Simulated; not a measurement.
How long does r²SCAN take for LuRh2Ga?

The system is a crystal of composition LuRh2Ga. A relaxation of cell and atoms at the r²SCAN level (4 atoms, 12×12×12 k mesh) finished in 3.2 min, on 1 thread of an Arm Neoverse V1. Every run below took under five minutes.

Starting cell: 4 atoms, space group Fm-3m, edges of 4.520 Å, angles of 60°, 16.33 Å³ per atom. Relaxations of cell and atoms, computed with an electronic-structure code. Settings: a 12×12×12 k mesh; no spin polarisation.

Method  Basis        Relaxed volume (Å³/atom)  Gap (eV)  Wall time  Hardware
PBE     PAW, 420 eV  16.29                     none      52 s       1 thread, Intel Xeon Platinum 8488C (Sapphire Rapids)
r²SCAN  PAW, 500 eV  15.82                     none      3.2 min    1 thread, Arm Neoverse V1

No cost ratio is given, since the runs differ in hardware and settings.

The r²SCAN run was launched with:
    dft run input.yaml --threads 1 --pin off --max-ram 2560MiB --backend cpu --events-out ev --progress --plain --runs-dir out

Each time is the wall time of a single run on a shared host, where other jobs can slow it. The program was a development build of December 2026, and later builds may differ in speed. The results hold for the settings shown, and need not be converged.
